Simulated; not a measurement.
# Timings for Nb3H13O14: PBE, RPA@PBE and more

Nb3H13O14 has 30 atoms, and is taken here as neutral and with spin multiplicity 1. A run at the RPA@PBE/def2-SVP level (354 basis functions) finished in 25 s, on one NVIDIA H100 GPU and 2 threads of an AMD EPYC 7R13 (Zen 3), building on an earlier run.

Neighbour distances: Nb–Nb 3.26 to 4.08 Å, Nb–O 1.87 to 2.23 Å, O–H 0.96 to 0.99 Å. Single points, run with an electronic-structure code. Settings: no search from other starts. Hardware for each run: one NVIDIA H100 GPU and 2 threads of an AMD EPYC 7R13 (Zen 3).

| Method | Basis | Energy (hartree) | Correlation energy (hartree) | HOMO–LUMO gap (eV) | Wall time | Notes |
| --- | --- | --- | --- | --- | --- | --- |
| PBE-D4 | def2-SVP (354 functions) | −1230.92968 | – | 4.02 | 20 s | core potential; started from an earlier run |
| r²SCAN-D4 | def2-TZVP (632 functions) | −1232.84507 | – | 4.47 | 23 s | density fitting; core potential; started from an earlier run |
| HF | STO-3G (164 functions) | −12190.32084 | – | 13.71 | 18 s |  |
| B3LYP-D4 | def2-TZVP (632 functions) | −1233.30658 | – | 5.93 | 16 s | density fitting; core potential; started from an earlier run |
| PBE0-D4 | def2-SVP (354 functions) | −1230.75032 | – | 6.44 | 23 s | core potential; started from an earlier run |
| MP2 | def2-SVP (354 functions) | −1228.29578 | −3.70572 | – | 20 s | 14 frozen orbitals; core potential; started from an earlier run |
| RPA@PBE | def2-SVP (354 functions) | −1229.70426 | −5.42135 | – | 25 s | 14 frozen orbitals; core potential; started from an earlier run |

No ratio to PBE-D4/def2-SVP is drawn for the higher levels, because of different settings or a start from an earlier run. A busy host probably lengthened these runs.

The RPA@PBE/def2-SVP run was launched with `dft run in.yaml --threads 2 --pin off --events-out ev --progress --plain --max-ram 32768MiB --backend cuda --devices 0, --max-vram 18GiB`.

Each time is the wall time of a single run on a shared host, where other jobs can slow it. Other jobs may have used the GPU too. The times of the program are those of a development build of December 2026. The results hold for the settings shown, and need not be converged.
